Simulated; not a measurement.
C2H8GeS at 11 levels of theory: results, times and hardware

C2H8GeS (SMILES CS[CH2][GeH3]) has 12 atoms, and is taken here as neutral and with spin multiplicity 1. A run at the CCSD(T)/def2-TZVPP level (264 basis functions) finished in 3.8 min, on 4 threads of an Arm Neoverse V1.

Neighbour distances: Ge–C 1.97 Å, C–S 1.80 Å, Ge–H 1.54 Å, C–H 1.09 Å. Single points, computed with an electronic-structure code. Hardware for each run: 4 threads of an Arm Neoverse V1.

Method      Basis                       Energy (hartree)  Correlation energy (hartree)  HOMO–LUMO gap (eV)  Dipole (D)  Wall time  Notes
BLYP-D4     def2-TZVPP (264 functions)  −2556.26471       –                             4.67                –           2.3 s
revPBE-D4   def2-TZVPP (264 functions)  −2556.02023       –                             4.77                –           2.3 s
B97M-V      def2-TZVPP (264 functions)  −2555.76671       –                             5.24                –           11 s
r²SCAN-D4   def2-TZVPP (264 functions)  −2556.16458       –                             5.27                1.33        5.5 s      also forces
HSE06-D4    def2-TZVPP (264 functions)  −2555.74358       –                             6.01                –           4.1 s
PBE0-D4     def2-TZVPP (264 functions)  −2555.75661       –                             6.78                –           3.6 s
r²SCAN0-D4  def2-TZVPP (264 functions)  −2556.13653       –                             7.14                –           6.0 s
PBE-QIDH    def2-TZVPP (264 functions)  −2555.32731       –                             –                   –           6.5 s      16 frozen orbitals
MP2         def2-QZVPP (513 functions)  −2554.47861       −1.10249                      –                   –           30 s       16 frozen orbitals
RPA@PBE     def2-TZVPP (264 functions)  −2554.60305       −1.34672                      –                   –           6.5 s      16 frozen orbitals
CCSD(T)     def2-TZVPP (264 functions)  −2554.20318       −0.88451                      –                   –           3.8 min    16 frozen orbitals

On like hardware and at like settings, PBE-QIDH/def2-TZVPP took about 2.9 times as long as BLYP-D4/def2-TZVPP, RPA@PBE/def2-TZVPP about 2.9 times and CCSD(T)/def2-TZVPP about 100 times. No ratio to BLYP-D4/def2-TZVPP is drawn for r²SCAN-D4/def2-TZVPP or MP2/def2-QZVPP, since the runs differ in settings.

The CCSD(T)/def2-TZVPP run was launched with:
    dft run in.yaml --threads 4 --pin off --events-out ev --progress --plain --max-ram 10444MiB

Times are wall-clock times, each measured once on a shared host, where other jobs can slow it. The program was a development build of December 2026, and later builds may differ in speed. Unless noted, its times include a search for a lower state from other starts. Results belong to these settings; their convergence is not shown here.
